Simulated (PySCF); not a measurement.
# C6H4F3: results and run times by method

C6H4F3 (SMILES FC1=CCC(=[F+])C=C1F) has 13 atoms, and is taken here with a charge of +1 and with spin multiplicity 1. A run at the ωB97X-D3(BJ)/def2-TZVP level (303 basis functions) finished in 27 s in PySCF, on 1 thread of an Arm Neoverse V1. Every run below took under a minute.

Neighbour distances: C–F 1.28 to 1.30 Å, C–C 1.35 to 1.47 Å, C–H 1.09 to 1.11 Å. TDDFT calculation with polarisability, computed with PySCF 2.14.0 (with in-house routines). Settings: def2-SVPD (221 functions); density fitting. CAM-B3LYP (6 singlets) took 40 s on 1 thread of an Arm Neoverse V1. Result: lowest singlet excitation 4.01 eV, HOMO–LUMO gap 6.93 eV.

The geometry is the same as above. Single point, run with PySCF 2.14.0 (with in-house routines). Settings: def2-TZVP (303 functions); density fitting; continuum solvent, N,N-dimethylformamide. ωB97X-D3(BJ) took 27 s on 1 thread of an Arm Neoverse V1. Result: energy −530.67280 hartree, HOMO–LUMO gap 8.98 eV.

Times are wall-clock times, each measured once on a shared host, where other jobs can slow it. Results belong to these settings; their convergence is not shown here.
